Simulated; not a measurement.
# What HF and r²SCAN cost for BSiNH5F

BSiNH5F (SMILES B1N[SiH2]1.F) has 9 atoms, and is taken here as neutral and with spin multiplicity 1. A run at the r²SCAN-D4/def2-SVP level (85 basis functions) finished in 1.4 s, on 2 threads of an Arm Neoverse V1.

Neighbour distances include: Si–N 1.81 Å, B–Si 1.91 Å, B–N 1.39 Å, Si–H 1.46 to 1.47 Å. No bond of normal length joins BSiNH4 and HF, which come within 1.68 Å. Single points, run with an electronic-structure code. Each run used 2 threads of an Arm Neoverse V1.

| Method | Basis | Energy (hartree) | Wall time | Notes |
| --- | --- | --- | --- | --- |
| r²SCAN-D4 | def2-SVP (85 functions) | −471.57492 | 1.4 s | no search from other starts |
| HF | STO-3G (29 functions) | −464.58111 | 0.12 s |  |

No ratio is drawn from the two times, since the runs differ in settings.

The r²SCAN-D4/def2-SVP run was launched with `dft run input.yaml --threads 2 --pin off --max-ram 4350MiB --events-out events.jsonl --progress --plain --runs-dir runs`.

Each time is the wall time of a single run on a shared host, where other jobs can slow it. The program was a development build of December 2026, and later builds may differ in speed. Unless noted, its times include a search for a lower state from other starts. Results belong to these settings; their convergence is not shown here.
